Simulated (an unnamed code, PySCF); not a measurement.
# What r²SCAN and CCSD(T) cost for C6H3F3

C6H3F3 (SMILES C#CCC#CC(F)(F)F) has 12 atoms, and is taken here as neutral and with spin multiplicity 1. A run at the CCSD(T)/def2-SVP level (141 basis functions) took 99 s in the unnamed code, on 2 threads of an Intel Xeon at 2.5 GHz (Skylake/Cascade Lake).

Neighbour distances: C–F 1.34 Å, C–C 1.21 to 1.46 Å, C–H 1.07 to 1.11 Å. Single points, run with the unnamed code. Each run used 2 threads of an Intel Xeon at 2.5 GHz (Skylake/Cascade Lake).

| Method | Basis | Energy (hartree) | Correlation energy (hartree) | Wall time | Notes |
| --- | --- | --- | --- | --- | --- |
| MP2 | def2-TZVPP (321 functions) | −529.01480 | −1.65629 | 30 s | 9 frozen orbitals |
| CCSD(T) | def2-SVP (141 functions) | −528.11489 | −1.38669 | 99 s | 9 frozen orbitals |

No ratio is drawn from the two times, since the runs differ in settings.

Another geometry was used too. Neighbour distances: C–F 1.34 to 1.35 Å, C–C 1.20 to 1.45 Å, C–H 1.05 to 1.10 Å. TDDFT calculation with polarisability, computed with PySCF 2.14.0 (with in-house routines). Settings: def2-SVPD (213 functions); density fitting; PBE0 (6 singlets and 2 triplets). Result: lowest singlet excitation 6.32 eV, HOMO–LUMO gap 7.99 eV.

Another geometry was used too. Neighbour distances: C–F 1.34 Å, C–C 1.20 to 1.45 Å, C–H 1.05 to 1.10 Å. Single point, computed with the unnamed code. Settings: def2-SVP (141 functions); no search from other starts. r²SCAN-D4 took 4.8 s on 2 threads of an Intel Xeon at 2.5 GHz (Skylake/Cascade Lake). Result: energy −529.16440 hartree, HOMO–LUMO gap 6.29 eV.

The CCSD(T)/def2-SVP run was launched with `dft run input.yaml --threads 2 --pin off --max-ram 5220MiB --events-out events.jsonl --progress --plain --runs-dir runs`.

Each time is the wall time of a single run on a host shared with other jobs, which makes it rough. The times of the unnamed code are those of a development build of December 2026. Unless noted, its times include a search for a lower state from other starts. Results belong to these settings; their convergence is not shown here.
